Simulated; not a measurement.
# C2HBS at 2 levels of theory: results, times and hardware

C2HBS (SMILES B#C.[C-]#[S+]) has 5 atoms, and is taken here as neutral and with spin multiplicity 1. A run at the r²SCAN-D4/def2-SVP level (65 basis functions) took 1.1 s, on 2 threads of an Arm Neoverse V1. Every run below took under ten seconds.

Neighbour distances: C–S 1.52 Å, B–C 1.30 Å, C–H 1.06 Å. No bond of normal length joins CS and CHB, which come within 2.88 Å. Single points, run with an electronic-structure code. Hardware for each run: 2 threads of an Arm Neoverse V1.

| Method | Basis | Energy (hartree) | Wall time | Notes |
| --- | --- | --- | --- | --- |
| r²SCAN-D4 | def2-SVP (65 functions) | −499.19470 | 1.1 s | no search from other starts |
| HF | STO-3G (25 functions) | −492.47393 | 0.14 s |  |

No cost ratio is given, since the runs differ in settings.

The r²SCAN-D4/def2-SVP run was launched with `dft run input.yaml --threads 2 --pin off --max-ram 4350MiB --events-out events.jsonl --progress --plain --runs-dir runs`.

Times are wall-clock times, each measured once on a shared host, where other jobs can slow it. The program was a development build of December 2026, and later builds may differ in speed. Unless noted, its times include a search for a lower state from other starts. The results hold for the settings shown, and need not be converged.
